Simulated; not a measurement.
# C6H18N4W at 6 levels of theory: results, times and hardware

C6H18N4W has 29 atoms, and is taken here as neutral and with spin multiplicity 1. A run at the CCSD(T)/def2-SVP level (262 basis functions) finished in 9.5 s, on one NVIDIA H100 GPU and 2 threads of an AMD EPYC 7R13 (Zen 3), building on an earlier run. Every run below took under ten seconds.

Neighbour distances: W–N 1.69 to 1.98 Å, C–N 1.45 Å, C–H 1.10 to 1.12 Å. Single points, computed with an electronic-structure code. Settings: no search from other starts; core potential; started from an earlier run. Each one ran with one NVIDIA H100 GPU and 2 threads of an AMD EPYC 7R13 (Zen 3).

| Method | Basis | Energy (hartree) | Correlation energy (hartree) | HOMO–LUMO gap (eV) | Dipole (D) | Wall time | Notes |
| --- | --- | --- | --- | --- | --- | --- | --- |
| PBE-D4 | def2-SVP (262 functions) | −524.79710 | – | 3.78 | – | 1.9 s |  |
| r²SCAN-D4 | def2-TZVP (458 functions) | −525.60798 | – | 4.10 | 4.14 | 4.0 s | density fitting; also forces |
| PBE0-D4 | def2-SVP (262 functions) | −524.77474 | – | 5.76 | – | 2.1 s |  |
| MP2 | def2-TZVP (458 functions) | −524.39818 | −2.34736 | – | – | 4.1 s | 10 frozen orbitals |
| RPA@PBE | def2-TZVP (458 functions) | −525.51834 | −3.60641 | – | – | 6.5 s | 10 frozen orbitals |
| CCSD(T) | def2-SVP (262 functions) | −523.62468 | −2.09537 | – | – | 9.5 s | 10 frozen orbitals |

No ratio to PBE-D4/def2-SVP is drawn for the higher levels, because of different settings or a start from an earlier run.

The CCSD(T)/def2-SVP run was launched with `dft run in.yaml --threads 2 --pin off --events-out ev --progress --plain --max-ram 20480MiB --backend cuda --devices 0, --max-vram 18GiB`.

Each time is the wall time of a single run on a shared host, where other jobs can slow it. Other jobs may have used the GPU too. The program was a development build of December 2026, and later builds may differ in speed. The results hold for the settings shown, and need not be converged.
